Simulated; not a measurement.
# The cost of calculations on Hg3In

The system is a crystal of composition Hg3In. A relaxation of cell and atoms at the r²SCAN level (8 atoms, 6×6×8 k mesh) needed 6.5 min, on 1 thread of a virtual AMD Turin (Zen 5). Every run below took under ten minutes.

Starting cell: 8 atoms, space group P6_3/mmc, edges of 6.778, 6.778 and 5.193 Å, angles of 90°, 90° and 120°, 25.83 Å³ per atom. Relaxations of cell and atoms, run with an electronic-structure code. Settings: a 6×6×8 k mesh; no spin polarisation.

| Method | Basis | Relaxed volume (Å³/atom) | Gap (eV) | Wall time | Hardware |
| --- | --- | --- | --- | --- | --- |
| PBE | PAW, 420 eV | 27.08 | none | 6.3 min | 1 thread, Arm Neoverse V1 |
| r²SCAN | PAW, 500 eV | 25.83 | none | 6.5 min | 1 thread, virtual AMD Turin (Zen 5) |

No cost ratio is given, since the runs differ in hardware and settings.

The r²SCAN run was launched with `dft run input.yaml --threads 1 --pin off --max-ram 3072MiB --backend cpu --events-out ev --progress --plain --runs-dir out`.

Each time is the wall time of a single run on a host shared with other jobs, which makes it rough. The program was a development build of December 2026, and later builds may differ in speed. The results hold for the settings shown, and need not be converged.
